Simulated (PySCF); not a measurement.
C3H11NOSSi2 at 2 levels of theory: results, times and hardware

C3H11NOSSi2 (SMILES CN(C)C(=O)[SiH2]S[SiH3]) has 19 atoms, and is taken here as neutral and with spin multiplicity 1. An NMR calculation at the PBE0/pcSseg-1 level (212 basis functions) took 35 s in PySCF, on 1 thread of an Arm Neoverse V2. Every run below took under a minute.

Neighbour distances include: Si–S 2.12 to 2.18 Å, Si–C 1.93 Å, C–O 1.23 Å, C–N 1.35 to 1.44 Å. NMR calculations, run with PySCF 2.14.0 (with in-house routines). Settings: pcSseg-1 (212 functions); density fitting. Hardware for each run: 1 thread of an Arm Neoverse V2.

Method   Mean C shielding (ppm)  Mean H shielding (ppm)  HOMO–LUMO gap (eV)  Wall time  Notes
PBE0     101.1                   27.38                   6.98                35 s       continuum solvent, chloroform
ωB97X-D  100.3                   27.60                   10.34               46 s

No ratio is drawn from the two times, since the runs differ in settings.

Each time is the wall time of a single run on a shared host, where other jobs can slow it. Results belong to these settings; their convergence is not shown here.
